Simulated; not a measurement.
# C5H11NS: results and run times by method

C5H11NS (SMILES CC(C)C(S)=CN) has 18 atoms, and is taken here as neutral and with spin multiplicity 1. A run at the CCSD(T)/def2-SVP level (157 basis functions) needed 2.5 min, on 2 threads of an Arm Neoverse N1. Every run below took under five minutes.

Neighbour distances include: C–S 1.78 Å, C–N 1.37 Å, C–C 1.35 to 1.53 Å, S–H 1.36 Å. Single points, computed with an electronic-structure code. Each one ran with 2 threads of an Arm Neoverse N1.

| Method | Basis | Energy (hartree) | Correlation energy (hartree) | Wall time | Notes |
| --- | --- | --- | --- | --- | --- |
| MP2 | def2-TZVPP (382 functions) | −649.05726 | −1.24844 | 41 s | 11 frozen orbitals |
| CCSD(T) | def2-SVP (157 functions) | −648.51813 | −1.12359 | 2.5 min | 11 frozen orbitals |

No ratio is drawn from the two times, since the runs differ in settings.

Another geometry was used too. Neighbour distances include: C–S 1.79 Å, C–N 1.38 Å, C–C 1.34 to 1.53 Å, S–H 1.33 Å. Single point, computed with an electronic-structure code. Settings: def2-SVP (157 functions); no search from other starts. r²SCAN-D4 took 7.2 s on 2 threads of an Arm Neoverse N1. Result: energy −649.59708 hartree, HOMO–LUMO gap 4.77 eV.

The CCSD(T)/def2-SVP run was launched with `dft run input.yaml --threads 2 --pin off --max-ram 5220MiB --events-out events.jsonl --progress --plain --runs-dir runs`.

Times are wall-clock times, each measured once on a host shared with other jobs, which makes it rough. The program was a development build of December 2026, and later builds may differ in speed. Unless noted, its times include a search for a lower state from other starts. The results hold for the settings shown, and need not be converged.
